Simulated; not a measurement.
# C5H7BrSi at 3 levels of theory: results, times and hardware

C5H7BrSi (SMILES [SiH3]C1C=CC=C1Br) has 14 atoms, and is taken here as neutral and with spin multiplicity 1. A run at the CCSD(T)/def2-SVP level (155 basis functions) took 33 s, on 2 threads of an AMD EPYC 9R45 (Zen 5). Every run below took under a minute.

Neighbour distances include: C–Br 1.88 Å, Si–C 1.92 Å, C–C 1.36 to 1.49 Å, Si–H 1.49 Å. Single points, run with an electronic-structure code. Each one ran with 2 threads of an AMD EPYC 9R45 (Zen 5).

| Method | Basis | Energy (hartree) | Correlation energy (hartree) | Wall time | Notes |
| --- | --- | --- | --- | --- | --- |
| MP2 | def2-TZVPP (343 functions) | −3056.00987 | −1.20981 | 12 s | 19 frozen orbitals |
| CCSD(T) | def2-SVP (155 functions) | −3055.26109 | −1.08918 | 33 s | 19 frozen orbitals |

No ratio is drawn from the two times, since the runs differ in settings.

Another geometry was used too. Neighbour distances include: C–Br 1.89 Å, Si–C 1.93 Å, C–C 1.35 to 1.48 Å, Si–H 1.46 Å. Single point, computed with an electronic-structure code. Settings: def2-SVP (155 functions); no search from other starts. r²SCAN-D4 took 1.8 s on 2 threads of an AMD EPYC 9R45 (Zen 5). Result: energy −3057.66081 hartree, HOMO–LUMO gap 3.97 eV.

The CCSD(T)/def2-SVP run was launched with `dft run input.yaml --threads 2 --pin off --max-ram 5220MiB --events-out events.jsonl --progress --plain --runs-dir runs`.

Times are wall-clock times, each measured once on a shared host, where other jobs can slow it. The times of the program are those of a development build of December 2026. Unless noted, its times include a search for a lower state from other starts. Results belong to these settings; their convergence is not shown here.
